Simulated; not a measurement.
# Na33Cl31 at 2 levels of theory: results, times and hardware

The system is a supercell of composition Na33Cl31 with a charge of +1 per cell. A run at the HSE06 level (64 atoms, 1×1×1 shifted k mesh) finished in 50 s, on one NVIDIA GB300 GPU and 8 threads of an Arm Neoverse V2. Every run below took under a minute.

Cell: 64 atoms, edges of 11.200 Å, angles of 90°, 21.95 Å³ per atom. Single point with forces, populations and analysis of states, run with an electronic-structure code. Settings: plane waves to 420 eV with PAW; a 1×1×1 shifted k mesh; spin-polarised; symmetry off. HSE06 took 50 s on one NVIDIA GB300 GPU and 8 threads of an Arm Neoverse V2. Result: largest force 0.029 eV/Å.

At one k point in this cell, the results of HSE06 may be off.

Starting cell: 64 atoms, edges of 11.200 Å, angles of 90°, 21.95 Å³ per atom. Its atoms' positions may differ from those above. Relaxation of the atoms, computed with an electronic-structure code. Further output: populations. Settings: plane waves to 420 eV with PAW; a 1×1×1 shifted k mesh; spin-polarised; symmetry off. PBEsol took 16 s on one NVIDIA GB300 GPU and 8 threads of an Arm Neoverse V2. Result: gap 1.02 eV, net moment 1.00 μB.

The HSE06 run was launched with `dft run in.yaml --threads 8 --pin off --max-ram 118750MiB --runs-dir r --events-out ev --progress --plain --backend cuda --devices 0,`.

Each time is the wall time of a single run on a shared host, where other jobs can slow it. Other jobs may have used the GPU too. The times of the program are those of a development build of December 2026. With spin, its times can include a search for a lower state. Gaps lie between the cell's highest filled and lowest empty level on the k mesh. The results hold for the settings shown, and need not be converged.
